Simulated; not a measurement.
# How long does PBE0 take for C2H10AsIn?

C2H10AsIn has 14 atoms, and is taken here with a charge of +1 and with spin multiplicity 2. A run at the PBE0/def2-SVPD level (190 basis functions) finished in 33 s, on 2 threads of an Arm Neoverse V1. Every run below took under a minute.

Neighbour distances include: In–As 2.97 Å, In–C 2.18 Å, In–H 1.75 Å, As–H 1.52 Å. Single point, computed with an electronic-structure code. Settings: def2-SVPD (190 functions); unrestricted; core potential. PBE0 took 33 s on 2 threads of an Arm Neoverse V1. Result: energy −2507.16693 hartree.

Another geometry was used too. Neighbour distances include: In–As 2.92 Å, In–C 2.13 to 2.22 Å, In–H 1.69 Å, As–H 1.52 to 1.58 Å. The geometry need not be a minimum. Single point with forces, run with an electronic-structure code. Settings: def2-SVP (136 functions); unrestricted; core potential. revPBE-D3(BJ)-ATM took 4.8 s on 4 threads of an Intel Xeon Platinum 8259CL (Cascade Lake). Result: energy −2507.40569 hartree.

The PBE0/def2-SVPD run was launched with `dft run input.yaml --threads 2 --pin off --max-ram 6090MiB --events-out events.jsonl --progress --plain --runs-dir runs`.

Each time is the wall time of a single run on a shared host, where other jobs can slow it. The times of the program are those of a development build of December 2026. Unless noted, its times include a search for a lower state from other starts. The results hold for the settings shown, and need not be converged.
